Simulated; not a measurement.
# BaHf7O15: results and run times by method

The system is a periodic cell of composition BaHf7O15. A relaxation of cell and atoms at the r²SCAN level (23 atoms, 2×4×4 k mesh) took 10 min, on 8 threads of an Intel Xeon at 2.5 GHz (Skylake/Cascade Lake).

Starting cell: 23 atoms, space group P1, edges of 10.439, 5.005 and 5.033 Å, angles of 90°, 11.43 Å³ per atom. Relaxations of cell and atoms, computed with an electronic-structure code. Settings: a 2×4×4 k mesh; no spin polarisation. Hardware for each run: 8 threads of an Intel Xeon at 2.5 GHz (Skylake/Cascade Lake).
- PBE (plane waves to 420 eV with PAW (an earlier set)): 6.8 min; relaxed volume 12.57 Å³/atom, gap 3.94 eV
- PBEsol (plane waves to 420 eV with PAW (an earlier set)): 4.8 min; relaxed volume 12.03 Å³/atom, gap 3.72 eV
- r²SCAN (plane waves to 500 eV with PAW (an earlier set)): 10 min; relaxed volume 12.20 Å³/atom, gap 4.32 eV

No ratio to PBE is drawn for r²SCAN, since the runs differ in settings.

The r²SCAN run was launched with `dft run input.yaml --threads 8 --pin off --max-ram 24576MiB --backend cpu --events-out ev --progress --plain --runs-dir out`.

Each time is the wall time of a single run on a host shared with other jobs, which makes it rough. The times of the program are those of a development build of December 2026. Gaps are read on the k mesh, which can miss the band edges. The results hold for the settings shown, and need not be converged.
